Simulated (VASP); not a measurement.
# The cost of calculations on SnSi15

The system is a periodic cell of composition SnSi15. A run at the HSE06 level (64 atoms, 1×1×1 k mesh) needed 6.9 min in VASP, on one NVIDIA H100 GPU and 1 MPI rank on an AMD EPYC 7R13 (Zen 3).

Cell: 64 atoms, space group P1, edges of 11.014 Å, angles of 90°, 20.88 Å³ per atom. Single points with forces and stress, computed with VASP 6.6.1. Settings: plane waves to 520 eV with PAW (Si, Sn_d); no spin polarisation.

| Method | k mesh | Gap (eV) | Pressure (GPa) | Largest force (eV/Å) | Wall time | Hardware | Notes |
| --- | --- | --- | --- | --- | --- | --- | --- |
| PBEsol | 1×1×1 shifted | 1.41 | 0.1 | 0.036 | 8.2 min | 1 MPI rank, Intel Xeon Platinum 8488C (Sapphire Rapids) |  |
| HSE06 | 1×1×1 | 1.08 | 0.4 | 0.061 | 6.9 min | 1 × NVIDIA H100 + 1 MPI rank, AMD EPYC 7R13 (Zen 3) | PRECFOCK = Fast |

No cost ratio is given, since the runs differ in hardware and settings. The time of HSE06 includes a first step with PBE, which took 62 s.

Each step of the HSE06 run was launched with `mpirun -np 1 vasp_gam > vasp.out`.

Times are wall-clock times, each measured once on a host shared with other jobs, which makes it rough. Other jobs may have used the GPU too. Gaps are read on the k mesh, which can miss the band edges. The results hold for the settings shown, and need not be converged.
